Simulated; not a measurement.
# What HF and r²SCAN cost for BSiPH5

BSiPH5 (SMILES [BH2-]1[SiH+][PH2+]1) has 8 atoms, and is taken here with a charge of +1 and with spin multiplicity 1. A run at the r²SCAN-D4/def2-SVP level (75 basis functions) took 0.92 s, on 1 thread of an Intel Xeon 6975P-C (Granite Rapids). Every run below took under ten seconds.

Neighbour distances include: Si–P 2.27 Å, B–P 1.96 Å, B–Si 2.00 Å, P–H 1.38 Å. Single points, run with an electronic-structure code. Each run used 1 thread of an Intel Xeon 6975P-C (Granite Rapids).
- r²SCAN-D4 (def2-SVP, 75 functions; no search from other starts): 0.92 s; energy −658.03955 hartree, HOMO–LUMO gap 2.44 eV
- HF (STO-3G, 28 functions): 0.10 s; energy −649.53816 hartree

No ratio is drawn from the two times, since the runs differ in settings.

The r²SCAN-D4/def2-SVP run was launched with `dft run input.yaml --threads 1 --pin off --max-ram 2610MiB --events-out events.jsonl --progress --plain --runs-dir runs`.

Times are wall-clock times, each measured once on a host shared with other jobs, which makes it rough. The program was a development build of December 2026, and later builds may differ in speed. Unless noted, its times include a search for a lower state from other starts. The results hold for the settings shown, and need not be converged.
